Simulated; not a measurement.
# How long does PBE0 take for SnGeSiH2O?

SnGeSiH2O (SMILES [O]1[SiH]2[GeH]=[Sn]12) has 6 atoms, and is taken here as neutral and with spin multiplicity 3, which need not be its ground state. A run at the PBE0/def2-TZVPD level (211 basis functions) needed 1.8 min, on 1 thread of an Arm Neoverse N1. Every run below took under five minutes.

Neighbour distances include: Sn–Ge 2.70 Å, Sn–Si 2.77 Å, Sn–O 2.14 Å, Ge–Si 2.29 Å. Single point, run with an electronic-structure code. Settings: def2-TZVPD (211 functions); unrestricted; core potential. PBE0 took 1.8 min on 1 thread of an Arm Neoverse N1. Result: energy −2656.79580 hartree.

Another geometry was used too. Neighbour distances include: Sn–Ge 2.68 Å, Sn–Si 2.98 Å, Sn–O 2.31 Å, Ge–Si 2.45 Å. Single point, run with an electronic-structure code. Settings: def2-SVP (100 functions); unrestricted; no search from other starts; core potential. r²SCAN-D4 took 18 s on 1 thread of an Arm Neoverse N1. Result: energy −2656.80243 hartree.

The PBE0/def2-TZVPD run was launched with `dft run input.yaml --threads 1 --pin off --max-ram 2610MiB --events-out events.jsonl --progress --plain --runs-dir runs`.

Each time is the wall time of a single run on a shared host, where other jobs can slow it. The program was a development build of December 2026, and later builds may differ in speed. Unless noted, its times include a search for a lower state from other starts. The results hold for the settings shown, and need not be converged.
